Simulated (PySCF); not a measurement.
C4H4F3N at 2 levels of theory: results, times and hardware

C4H4F3N (SMILES N#CCCC(F)(F)F) has 12 atoms, and is taken here as neutral and with spin multiplicity 1. An NMR calculation at the PBE0/pcSseg-1 level (156 basis functions) finished in 9.6 s in PySCF, on 1 thread of an AMD EPYC 9R45 (Zen 5). Every run below took under ten seconds.

Neighbour distances: C–F 1.34 Å, C–N 1.14 Å, C–C 1.44 to 1.53 Å, C–H 1.09 Å. NMR calculations, computed with PySCF 2.14.0 (with in-house routines). Settings: pcSseg-1 (156 functions); density fitting. Each one ran with 1 thread of an AMD EPYC 9R45 (Zen 5).

Method  Mean C shielding (ppm)  Mean H shielding (ppm)  HOMO–LUMO gap (eV)  Wall time  Notes
PBE0    110.7                   29.22                   10.40               9.6 s      also field gradients
WP04    97.6                    29.42                   9.26                8.3 s

No cost ratio is given, since the runs differ in settings.

Times are wall-clock times, each measured once on a host shared with other jobs, which makes it rough. The results hold for the settings shown, and need not be converged.
